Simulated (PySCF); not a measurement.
# What ωB97X and B3LYP cost for PrF4

PrF4 has 5 atoms, and is taken here as neutral and with spin multiplicity 1. A run at the B3LYP level (86 basis functions) needed 3.0 s in PySCF, on 2 threads of an Arm Neoverse V2, building on an earlier run. Every run below took under ten seconds.

Neighbour distances: Pr–F 2.02 Å. Single points with forces, run with PySCF 2.14.0. Settings: Pr lcecp-2-SVP with ECP47, F def2-SVP (86 functions); density fitting; one f electron in the core, outside the multiplicity; started from an earlier run. Each one ran with 2 threads of an Arm Neoverse V2.

| Method | Energy (hartree) | HOMO–LUMO gap (eV) | Wall time |
| --- | --- | --- | --- |
| B3LYP | −438.66090 | 9.62 | 3.0 s |
| ωB97X | −438.55278 | 14.76 | 4.0 s |

No ratio is drawn from the two times, because of a start from an earlier run.

The B3LYP run was launched with `OMP_NUM_THREADS=2 python run.py`.

Each time is the wall time of a single run on a host shared with other jobs, which makes it rough. Results belong to these settings; their convergence is not shown here.
